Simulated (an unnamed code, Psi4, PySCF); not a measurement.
# C2HCl2F: results and run times by method

C2HCl2F (SMILES FC=C(Cl)Cl) has 6 atoms, and is taken here as neutral and with spin multiplicity 1. A run at the CCSD(T)/def2-TZVPP level (191 basis functions) took 40 s in the unnamed code, on 4 threads of an Arm Neoverse V2.

Neighbour distances: C–Cl 1.70 to 1.71 Å, C–F 1.33 Å, C–C 1.33 Å, C–H 1.08 Å. Single points, computed with the unnamed code. Each run used 4 threads of an Arm Neoverse V2.

| Method | Basis | Energy (hartree) | Correlation energy (hartree) | HOMO–LUMO gap (eV) | Dipole (D) | Wall time | Notes |
| --- | --- | --- | --- | --- | --- | --- | --- |
| BLYP-D4 | def2-TZVPP (191 functions) | −1097.09242 | – | 4.74 | – | 1.1 s |  |
| revPBE-D4 | def2-TZVPP (191 functions) | −1096.91604 | – | 4.79 | – | 1.1 s |  |
| B97M-V | def2-TZVPP (191 functions) | −1096.84405 | – | 5.33 | – | 4.4 s |  |
| r²SCAN-D4 | def2-TZVPP (191 functions) | −1096.97302 | – | 5.17 | 1.07 | 2.8 s | also forces |
| HSE06-D4 | def2-TZVPP (191 functions) | −1096.61083 | – | 6.17 | – | 1.8 s |  |
| LC-ωPBE | def2-TZVPP (191 functions) | −1096.75372 | – | 11.92 | – | 1.4 s |  |
| PBE0-D4 | def2-TZVPP (191 functions) | −1096.63441 | – | 6.96 | – | 1.6 s |  |
| PBE-QIDH | def2-TZVPP (191 functions) | −1096.43365 | – | – | – | 2.8 s | 13 frozen orbitals |
| MP2 | def2-QZVPP (341 functions) | −1095.85930 | −1.02218 | – | – | 8.5 s | 13 frozen orbitals |
| RPA@PBE | def2-TZVPP (191 functions) | −1096.21987 | −1.47610 | – | – | 2.5 s | 13 frozen orbitals |
| CCSD(T) | def2-TZVPP (191 functions) | −1095.82095 | −1.01695 | – | – | 40 s | 13 frozen orbitals |

On like hardware and at like settings, PBE-QIDH/def2-TZVPP took about 2.4 times as long as BLYP-D4/def2-TZVPP, RPA@PBE/def2-TZVPP about 2.2 times and CCSD(T)/def2-TZVPP about 35 times. No ratio to BLYP-D4/def2-TZVPP is drawn for r²SCAN-D4/def2-TZVPP or MP2/def2-QZVPP, since the runs differ in settings.

Neighbour distances: C–Cl 1.70 to 1.71 Å, C–F 1.33 Å, C–C 1.33 Å, C–H 1.08 Å. Single points, computed with Psi4 1.11. Settings: 6-31G* (80 functions).

| Method | Energy (hartree) | Correlation energy (hartree) | HOMO–LUMO gap (eV) | Dipole (D) | Notes |
| --- | --- | --- | --- | --- | --- |
| SVWN5 | −1092.66722 | – | 4.88 | 1.16 | also forces |
| r²SCAN | −1096.82051 | – | 5.35 | 1.25 | also forces |
| HF | −1094.66159 | – | 14.04 | 1.55 | also forces |
| B3LYP | −1096.98864 | – | 6.73 | 1.24 | also forces |
| B2PLYP | −1096.50762 | – | – | – | 13 frozen orbitals; density fitting for correlation |
| MP2 | −1095.33852 | −0.67692 | – | – | 13 frozen orbitals |
| MP3 | −1095.36628 | −0.70469 | – | – | 13 frozen orbitals |
| CCSD(T) | −1095.39678 | −0.73518 | – | – | 13 frozen orbitals |

MP2 gives 92 % of the correlation energy of CCSD(T).

Another geometry was used too. Neighbour distances: C–Cl 1.71 Å, C–F 1.34 Å, C–C 1.33 Å, C–H 1.08 Å. Single points, computed with PySCF 2.14.0. Settings: 6-31G* (80 functions). Each run used 1 thread of an Arm Neoverse V1.

| Method | Energy (hartree) | Correlation energy (hartree) | HOMO–LUMO gap (eV) | Dipole (D) | Notes |
| --- | --- | --- | --- | --- | --- |
| PBE | −1096.40087 | – | 4.93 | 1.18 |  |
| r²SCAN | −1096.82079 | – | 5.34 | 1.26 |  |
| PBE0 | −1096.48061 | – | 7.17 | 1.29 |  |
| B2PLYP | −1096.50775 | – | – | – | 13 frozen orbitals |
| MP2 | −1095.33876 | −0.67750 | – | – | 13 frozen orbitals |
| CCSD(T) | −1095.39725 | −0.73599 | – | – | 13 frozen orbitals |

MP2 gives 92 % of the correlation energy of CCSD(T).

The CCSD(T)/def2-TZVPP run was launched with `dft run in.yaml --threads 4 --pin off --events-out ev --progress --plain --max-ram 10444MiB`.

Times are wall-clock times, each measured once on a host shared with other jobs, which makes it rough. The unnamed code was a development build of December 2026, and later builds may differ in speed. Unless noted, its times include a search for a lower state from other starts. The results hold for the settings shown, and need not be converged.
